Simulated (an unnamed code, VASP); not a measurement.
# The cost of calculations on Cd8Se2S6

The system is an interface cell of composition Cd8Se2S6. A run at the HSE06 level (16 atoms, 3×4×1 k mesh) finished in 8.8 s in the unnamed code, on one NVIDIA GB200 GPU and 8 threads of an Arm Neoverse V2.

Cell: 16 atoms, edges of 6.711, 4.124 and 14.618 Å, angles of 90°. Single point with forces, populations and analysis of states, computed with the unnamed code. Settings: plane waves to 420 eV with PAW; a 3×4×1 k mesh; no spin polarisation. HSE06 took 8.8 s on one NVIDIA GB200 GPU and 8 threads of an Arm Neoverse V2. Result: gap 1.85 eV, largest force 0.026 eV/Å.

The cell is the same as above. Single point with forces and stress, computed with VASP 6.6.1. Settings: plane waves to 400 eV with PAW (Cd, S, Se); a 4×6×2 k mesh; no spin polarisation; PBEsol. Result: gap 0.75 eV, largest force 0.007 eV/Å.

The HSE06 run was launched with `dft run in.yaml --threads 8 --pin off --max-ram 118750MiB --runs-dir r --events-out ev --progress --plain --backend cuda --devices 0, --max-vram 170GiB`.

Times are wall-clock times, each measured once on a shared host, where other jobs can slow it. Other jobs may have used the GPU too. The times of the unnamed code are those of a development build of December 2026. Gaps lie between the cell's highest filled and lowest empty level on the k mesh. The results hold for the settings shown, and need not be converged.
